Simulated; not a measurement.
# The cost of calculations on C4H6F2O

C4H6F2O (SMILES CC(F)(C=O)CF) has 13 atoms, and is taken here as neutral and with spin multiplicity 1. A run at the r²SCAN-D4/def2-SVP level (128 basis functions) finished in 2.2 s, on 2 threads of an Intel Xeon at 2.7 GHz. Every run below took under ten seconds.

Neighbour distances: C–F 1.37 to 1.39 Å, C–O 1.20 Å, C–C 1.52 to 1.53 Å, C–H 1.09 to 1.10 Å. Single points, run with an electronic-structure code. Each one ran with 2 threads of an Intel Xeon at 2.7 GHz.

| Method | Basis | Energy (hartree) | Wall time | Notes |
| --- | --- | --- | --- | --- |
| r²SCAN-D4 | def2-SVP (128 functions) | −430.38156 | 2.2 s | no search from other starts |
| HF | STO-3G (41 functions) | −422.99777 | 0.41 s |  |

No ratio is drawn from the two times, since the runs differ in settings.

The r²SCAN-D4/def2-SVP run was launched with `dft run input.yaml --threads 2 --pin off --max-ram 4350MiB --events-out events.jsonl --progress --plain --runs-dir runs`.

Times are wall-clock times, each measured once on a host shared with other jobs, which makes it rough. The times of the program are those of a development build of December 2026. Unless noted, its times include a search for a lower state from other starts. The results hold for the settings shown, and need not be converged.
